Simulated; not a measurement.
# CB2O at 2 levels of theory: results, times and hardware

CB2O (SMILES [B+]=[B-]=C=O) has 4 atoms, and is taken here as neutral and with spin multiplicity 3, which need not be its ground state. A run at the CCSD(T)/def2-TZVPP level (124 basis functions) took 2.1 min, on 1 thread of an AMD EPYC (Zen 3).

Neighbour distances: C–O 1.16 Å, B–C 1.43 Å, B–B 1.51 Å. Single points, computed with an electronic-structure code. Settings: unrestricted. Hardware for each run: 1 thread of an AMD EPYC (Zen 3).

| Method | Basis | Energy (hartree) | Correlation energy (hartree) | Dipole (D) | Wall time | Notes |
| --- | --- | --- | --- | --- | --- | --- |
| PBE0 | def2-TZVPD (151 functions) | −162.69302 | – | 0.61 | 22 s | also forces |
| CCSD(T) | def2-TZVPP (124 functions) | −162.53269 | −0.54359 | – | 2.1 min | 4 frozen orbitals |

No cost ratio is given, since the runs differ in settings. ⟨S²⟩ of the unrestricted determinant reaches 2.61, against 2.00 for a pure spin state. The T1 diagnostic reaches 0.058, so coupled cluster is less dependable here than usual.

The CCSD(T)/def2-TZVPP run was launched with `dft run input.yaml --threads 1 --pin off --max-ram 2610MiB --events-out events.jsonl --progress --plain --runs-dir runs`.

Each time is the wall time of a single run on a shared host, where other jobs can slow it. The times of the program are those of a development build of December 2026. Unless noted, its times include a search for a lower state from other starts. The results hold for the settings shown, and need not be converged.
